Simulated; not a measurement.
# What PBE and PBE0 cost for CH3Si2

CH3Si2 (SMILES [C]#[Si][SiH3]) has 6 atoms, and is taken here as neutral and with spin multiplicity 2. A geometry optimisation at the PBE0-D4/def2-TZVP level (123 basis functions) took 5.0 min, on 2 threads of an Arm Neoverse V1. Every run below took under ten minutes.

Neighbour distances at the start: Si–Si 2.29 Å, Si–C 1.72 Å, Si–H 1.48 Å. Geometry optimisation, run with an electronic-structure code. Settings: def2-TZVP (123 functions); unrestricted. PBE0-D4 took 5.0 min on 2 threads of an Arm Neoverse V1. Result: energy −618.49378 hartree, dipole 0.52 D.

Neighbour distances at the start: Si–Si 1.87 Å, Si–C 2.13 Å, Si–H 1.42 Å. Geometry optimisation, computed with an electronic-structure code. Settings: def2-SVP (65 functions); unrestricted. PBE-D4 took 1.7 min on 2 threads of an Arm Neoverse N1. Result: energy −618.19223 hartree, dipole 0.03 D.

The PBE0-D4/def2-TZVP run was launched with `dft run in.yaml --threads 2 --pin off --events-out ev --progress --plain --max-ram 4352MiB`.

Times are wall-clock times, each measured once on a shared host, where other jobs can slow it. The program was a development build of December 2026, and later builds may differ in speed. Unless noted, its times include a search for a lower state from other starts. Results belong to these settings; their convergence is not shown here.
